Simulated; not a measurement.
# Zr4O8 at 3 levels of theory: results, times and hardware

Zr4O8 has 12 atoms, and is taken here with a charge of −1 and with spin multiplicity 2. A run at the PBE0-D4/def2-TZVP level (408 basis functions) took 77 s, on 4 threads of an Arm Neoverse V1.

Neighbour distances: Zr–Zr 2.91 to 3.12 Å, Zr–O 1.78 to 2.37 Å. Single points, computed with an electronic-structure code. Settings: def2-TZVP (408 functions); unrestricted; no search from other starts; core potential. Hardware for each run: 4 threads of an Arm Neoverse V1.
- PBE-D4 (started from an earlier run): 39 s; energy −790.62074 hartree
- r²SCAN-D4 (started from an earlier run): 86 s; energy −790.97740 hartree
- PBE0-D4: 77 s; energy −790.44397 hartree

No ratio to PBE-D4 is drawn for r²SCAN-D4 or PBE0-D4, because of different settings or a start from an earlier run. The highest filled level lies above zero in at least one run, where the extra charge is then held only by the finite basis.

The PBE0-D4 run was launched with `dft run in.yaml --threads 4 --pin off --events-out ev --progress --plain --max-ram 6963MiB`.

Each time is the wall time of a single run on a shared host, where other jobs can slow it. The times of the program are those of a development build of December 2026. Results belong to these settings; their convergence is not shown here.
